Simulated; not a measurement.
# How long does CCSD(T) take for C2H2BCl?

C2H2BCl (SMILES ClC1=CB1) has 6 atoms, and is taken here as neutral and with spin multiplicity 1. A run at the CCSD(T)/def2-TZVPP level (163 basis functions) took 8.0 s, on 2 threads of an Arm Neoverse V2. Every run below took under ten seconds.

Neighbour distances include: C–Cl 1.69 Å, C–C 1.34 Å, B–C 1.47 to 1.48 Å, C–H 1.08 Å. Single points, computed with an electronic-structure code. Hardware for each run: 2 threads of an Arm Neoverse V2.

| Method | Basis | Energy (hartree) | Correlation energy (hartree) | HOMO–LUMO gap (eV) | Dipole (D) | Wall time | Notes |
| --- | --- | --- | --- | --- | --- | --- | --- |
| LDA | def2-TZVPP (163 functions) | −559.96350 | – | 5.07 | – | 0.75 s |  |
| BLYP-D4 | def2-TZVPP (163 functions) | −562.41379 | – | 5.24 | – | 1.4 s |  |
| B97M-V | def2-TZVPP (163 functions) | −562.34840 | – | 6.00 | – | 6.0 s |  |
| r²SCAN-D4 | def2-TZVPP (163 functions) | −562.35559 | – | 5.77 | 0.99 | 3.2 s | also forces |
| HSE06-D4 | def2-TZVPP (163 functions) | −562.15729 | – | 6.85 | – | 1.9 s |  |
| PBE0-D4 | def2-TZVPP (163 functions) | −562.17150 | – | 7.64 | – | 1.8 s |  |
| r²SCANh-D4 | def2-TZVPP (163 functions) | −562.34992 | – | 6.65 | – | 3.2 s |  |
| B2PLYP | def2-TZVPP (163 functions) | −562.22381 | – | – | – | 3.0 s | 8 frozen orbitals |
| MP2 | aug-cc-pVTZ (234 functions) | −561.66899 | −0.59288 | – | – | 3.5 s | 8 frozen orbitals |
| RPA@PBE | def2-TZVPP (163 functions) | −561.98975 | −0.95725 | – | – | 2.7 s | 8 frozen orbitals |
| CCSD(T) | def2-TZVPP (163 functions) | −561.71390 | −0.64324 | – | – | 8.0 s | 8 frozen orbitals |

With matching settings and hardware, B2PLYP/def2-TZVPP took about 2.2 times as long as BLYP-D4/def2-TZVPP, RPA@PBE/def2-TZVPP about 2.0 times and CCSD(T)/def2-TZVPP about 5.9 times. No ratio to BLYP-D4/def2-TZVPP is drawn for r²SCAN-D4/def2-TZVPP or MP2/aug-cc-pVTZ, since the runs differ in settings.

The CCSD(T)/def2-TZVPP run was launched with `dft run in.yaml --threads 2 --pin off --events-out ev --progress --plain --max-ram 4352MiB`.

Each time is the wall time of a single run on a shared host, where other jobs can slow it. The program was a development build of December 2026, and later builds may differ in speed. Unless noted, its times include a search for a lower state from other starts. The results hold for the settings shown, and need not be converged.
